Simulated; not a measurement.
# The cost of calculations on CH11NO2Si3

CH11NO2Si3 (SMILES C[SiH](N)O[SiH2]O[SiH3]) has 18 atoms, and is taken here as neutral and with spin multiplicity 1. A run at the CCSD(T)/def2-SVP level (165 basis functions) needed 13 s, on 4 threads of an AMD EPYC 9R45 (Zen 5). Every run below took under a minute.

Neighbour distances include: Si–O 1.65 to 1.68 Å, Si–N 1.73 Å, Si–C 1.87 Å, Si–H 1.49 Å. Single points, computed with an electronic-structure code. Hardware for each run: 4 threads of an AMD EPYC 9R45 (Zen 5).

| Method | Basis | Energy (hartree) | Correlation energy (hartree) | Wall time | Notes |
| --- | --- | --- | --- | --- | --- |
| MP2 | def2-TZVPP (404 functions) | −1116.87434 | −1.22864 | 4.5 s | 19 frozen orbitals |
| CCSD(T) | def2-SVP (165 functions) | −1116.08782 | −1.07416 | 13 s | 19 frozen orbitals |

No ratio is drawn from the two times, since the runs differ in settings.

Another geometry was used too. Neighbour distances include: Si–O 1.61 to 1.64 Å, Si–N 1.72 Å, Si–C 1.89 Å, Si–H 1.45 to 1.47 Å. Single point, computed with an electronic-structure code. Settings: def2-SVP (165 functions); no search from other starts. r²SCAN-D4 took 0.80 s on 4 threads of an AMD EPYC 9R45 (Zen 5). Result: energy −1117.92717 hartree.

The CCSD(T)/def2-SVP run was launched with `dft run input.yaml --threads 4 --pin off --max-ram 7830MiB --events-out events.jsonl --progress --plain --runs-dir runs`.

Each time is the wall time of a single run on a host shared with other jobs, which makes it rough. The program was a development build of December 2026, and later builds may differ in speed. Unless noted, its times include a search for a lower state from other starts. The results hold for the settings shown, and need not be converged.
